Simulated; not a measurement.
# C6H4S at 3 levels of theory: results, times and hardware

C6H4S (SMILES C#CC(=C)C=C=S) has 11 atoms, and is taken here as neutral and with spin multiplicity 1. A run at the CCSD(T)/def2-SVP level (122 basis functions) took 23 s, on 2 threads of an Arm Neoverse V1.

Neighbour distances: C–S 1.55 Å, C–C 1.21 to 1.46 Å, C–H 1.07 to 1.10 Å. Single points, run with an electronic-structure code. Each run used 2 threads of an Arm Neoverse V1.

| Method | Basis | Energy (hartree) | Correlation energy (hartree) | Wall time | Notes |
| --- | --- | --- | --- | --- | --- |
| MP2 | def2-TZVPP (284 functions) | −628.11535 | −1.09090 | 13 s | 11 frozen orbitals |
| CCSD(T) | def2-SVP (122 functions) | −627.61126 | −0.98110 | 23 s | 11 frozen orbitals |

No cost ratio is given, since the runs differ in settings.

Another geometry was used too. Neighbour distances: C–S 1.55 Å, C–C 1.20 to 1.46 Å, C–H 1.05 to 1.08 Å. Single point, run with an electronic-structure code. Settings: def2-SVP (122 functions); no search from other starts. r²SCAN-D4 took 2.9 s on 2 threads of an Arm Neoverse V1. Result: energy −628.63839 hartree.

The CCSD(T)/def2-SVP run was launched with `dft run input.yaml --threads 2 --pin off --max-ram 4350MiB --events-out events.jsonl --progress --plain --runs-dir runs`.

Each time is the wall time of a single run on a shared host, where other jobs can slow it. The program was a development build of December 2026, and later builds may differ in speed. Unless noted, its times include a search for a lower state from other starts. The results hold for the settings shown, and need not be converged.
